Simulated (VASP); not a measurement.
# What PBE and r²SCAN cost for Mo14Co

The system is a supercell of composition Mo14Co. A run at the r²SCAN level (15 atoms, 3×3×3 k mesh) took 79 min in VASP, with 1 MPI rank on an AMD EPYC (Zen 5).

Cell: 15 atoms, edges of 6.323 Å, angles of 90°, 16.85 Å³ per atom. Single points with forces, stress and populations, run with VASP 6.6.1. Settings: plane waves to 520 eV with PAW (Co, Mo_sv); a 3×3×3 k mesh; spin-polarised.
- LDA: 34 min with 1 MPI rank on an AMD EPYC (Zen 5); no gap, pressure −18.9 GPa, largest force 0.157 eV/Å
- PBE: 25 min with 1 MPI rank on an Intel Xeon; no gap, pressure −8.2 GPa, largest force 0.182 eV/Å

No ratio is drawn from the two times, since the runs differ in hardware.

Cell: 15 atoms, edges of 6.323 Å, angles of 90°, 16.85 Å³ per atom. Its atoms' positions may differ from those above. Single point with forces, stress and populations, run with VASP 6.6.1. Settings: plane waves to 580 eV with PAW (Co, Mo_sv); a 3×3×3 k mesh; spin-polarised. r²SCAN took 79 min with 1 MPI rank on an AMD EPYC (Zen 5). Result: no gap, pressure −11.2 GPa, largest force 0.131 eV/Å.

The time of r²SCAN includes a first step with PBE, which took 31 min.

Each step of the r²SCAN run was launched with `mpirun -np 1 vasp_std > vasp.out`.

Times are wall-clock times, each measured once on a host shared with other jobs, which makes it rough. Some runs may not have reached the lowest state. The results hold for the settings shown, and need not be converged.
